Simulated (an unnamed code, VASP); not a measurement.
# HgPb2Sb2 at 2 levels of theory: results, times and hardware

The system is a crystal of composition HgPb2Sb2. A relaxation of cell and atoms at the r²SCAN+rVV10 level (10 atoms, 4×4×4 k mesh) took 2.1 min in the unnamed code, on 4 threads of an AMD EPYC 7R43 (Zen 3).

Starting cell: 10 atoms, space group I4/mcm, edges of 7.938 Å, angles of 99°, 99° and 133.4°, 33.37 Å³ per atom. Relaxation of cell and atoms, computed with the unnamed code. Settings: plane waves to 500 eV with PAW; a 4×4×4 k mesh; no spin polarisation. r²SCAN+rVV10 took 2.1 min on 4 threads of an AMD EPYC 7R43 (Zen 3). Result: relaxed volume 33.67 Å³/atom, no gap.

The cell is the same as at the start above. Single point with forces and stress, run with VASP 6.6.1. Settings: plane waves to 500 eV with PAW (Hg, Pb_d, Sb); a 4×4×4 k mesh; no spin polarisation; PBEsol with 1 MPI rank on an Intel Xeon (Emerald Rapids). Result: no gap, pressure 0.0 GPa, largest force 0.009 eV/Å.

The r²SCAN+rVV10 run was launched with `dft run input.yaml --threads 4 --pin off --max-ram 4608MiB --backend cpu --events-out ev --progress --plain --runs-dir out`.

Times are wall-clock times, each measured once on a host shared with other jobs, which makes it rough. The unnamed code was a development build of December 2026, and later builds may differ in speed. Results belong to these settings; their convergence is not shown here.
